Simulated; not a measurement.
How long does r²SCAN take for CdSi2NH6F?

CdSi2NH6F has 11 atoms, and is taken here as neutral and with spin multiplicity 1. A run at the r²SCAN-D4/def2-SVP level (125 basis functions) took 3.9 s, on 2 threads of an Arm Neoverse V1. Every run below took under ten seconds.

Neighbour distances: Si–F 1.63 Å, Si–N 1.60 to 1.73 Å, Cd–H 1.65 to 1.67 Å, Si–H 1.44 to 1.50 Å. No bond of normal length joins CdH2 and Si2NH4F, which come within 2.68 Å. Single points, computed with an electronic-structure code. Each run used 2 threads of an Arm Neoverse V1.

Method     Basis                     Energy (hartree)  HOMO–LUMO gap (eV)  Wall time  Notes
r²SCAN-D4  def2-SVP (125 functions)  −904.54585        4.10                3.9 s      no search from other starts; core potential
HF         STO-3G (61 functions)     −6137.98583       –                   0.87 s

No ratio is drawn from the two times, since the runs differ in settings.

The r²SCAN-D4/def2-SVP run was launched with:
    dft run input.yaml --threads 2 --pin off --max-ram 5220MiB --events-out events.jsonl --progress --plain --runs-dir runs

Each time is the wall time of a single run on a shared host, where other jobs can slow it. The program was a development build of December 2026, and later builds may differ in speed. Unless noted, its times include a search for a lower state from other starts. The results hold for the settings shown, and need not be converged.
